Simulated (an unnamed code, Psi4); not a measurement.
# How long does CCSD(T) take for GaN2H4Cl?

GaN2H4Cl (SMILES [NH2][Ga]([NH2])[Cl]) has 8 atoms, and is taken here as neutral and with spin multiplicity 1. A run at the CCSD(T)/def2-TZVPP level (208 basis functions) took 78 s in the unnamed code, on 4 threads of an Arm Neoverse V1.

Neighbour distances: Ga–Cl 2.14 Å, Ga–N 1.81 Å, N–H 1.01 Å. Single points, computed with the unnamed code. Each run used 4 threads of an Arm Neoverse V1.

| Method | Basis | Energy (hartree) | Correlation energy (hartree) | HOMO–LUMO gap (eV) | Dipole (D) | Wall time | Notes |
| --- | --- | --- | --- | --- | --- | --- | --- |
| BLYP-D4 | def2-TZVPP (208 functions) | −2497.17448 | – | 4.60 | – | 1.6 s |  |
| revPBE-D4 | def2-TZVPP (208 functions) | −2496.88708 | – | 4.77 | – | 1.6 s |  |
| B97M-V | def2-TZVPP (208 functions) | −2496.62466 | – | 5.24 | – | 6.5 s |  |
| r²SCAN-D4 | def2-TZVPP (208 functions) | −2497.03615 | – | 5.46 | 2.71 | 3.7 s | also forces |
| HSE06-D4 | def2-TZVPP (208 functions) | −2496.59411 | – | 6.29 | – | 2.6 s |  |
| PBE0-D4 | def2-TZVPP (208 functions) | −2496.60822 | – | 7.07 | – | 2.4 s |  |
| r²SCAN0-D4 | def2-TZVPP (208 functions) | −2496.99265 | – | 7.56 | – | 3.9 s |  |
| PBE-QIDH | def2-TZVPP (208 functions) | −2496.17332 | – | – | – | 3.8 s | 16 frozen orbitals |
| MP2 | def2-QZVPP (393 functions) | −2495.35302 | −1.14269 | – | – | 14 s | 16 frozen orbitals |
| RPA@PBE | def2-TZVPP (208 functions) | −2495.41263 | −1.32251 | – | – | 4.0 s | 16 frozen orbitals |
| CCSD(T) | def2-TZVPP (208 functions) | −2495.05290 | −0.90152 | – | – | 78 s | 16 frozen orbitals |

With matching settings and hardware, PBE-QIDH/def2-TZVPP took about 2.5 times as long as BLYP-D4/def2-TZVPP, RPA@PBE/def2-TZVPP about 2.6 times and CCSD(T)/def2-TZVPP about 50 times. No ratio to BLYP-D4/def2-TZVPP is drawn for r²SCAN-D4/def2-TZVPP or MP2/def2-QZVPP, since the runs differ in settings.

Neighbour distances: Ga–Cl 2.14 Å, Ga–N 1.81 Å, N–H 1.01 Å. Single points, run with Psi4 1.11. Settings: density fitting. Hardware for each run: 2 threads of an Intel Xeon 6975P-C (Granite Rapids).

| Method | Basis | Energy (hartree) | Correlation energy (hartree) | HOMO–LUMO gap (eV) | Dipole (D) | Notes |
| --- | --- | --- | --- | --- | --- | --- |
| PBE-D4 | def2-TZVPP (208 functions) | −2496.52484 | – | 4.74 | 2.64 |  |
| r²SCAN-D4 | def2-TZVPP (208 functions) | −2497.03618 | – | 5.47 | 2.69 |  |
| ωB97M-V | def2-TZVPP (208 functions) | −2496.96633 | – | 11.15 | 2.61 |  |
| MP2 | def2-QZVPP (393 functions) | −2495.35261 | −1.14251 | – | – | 16 frozen orbitals; density fitting for correlation |
| CCSD(T) | def2-TZVPP (208 functions) | −2495.05362 | −0.90245 | – | – | 16 frozen orbitals; density fitting for correlation |

No ratio to PBE-D4/def2-TZVPP is drawn for the higher levels, since the runs differ in settings.

The CCSD(T)/def2-TZVPP (unnamed code) run was launched with `dft run in.yaml --threads 4 --pin off --events-out ev --progress --plain --max-ram 10444MiB`.

Each time is the wall time of a single run on a host shared with other jobs, which makes it rough. The times of the unnamed code are those of a development build of December 2026. Unless noted, its times include a search for a lower state from other starts. The results hold for the settings shown, and need not be converged.
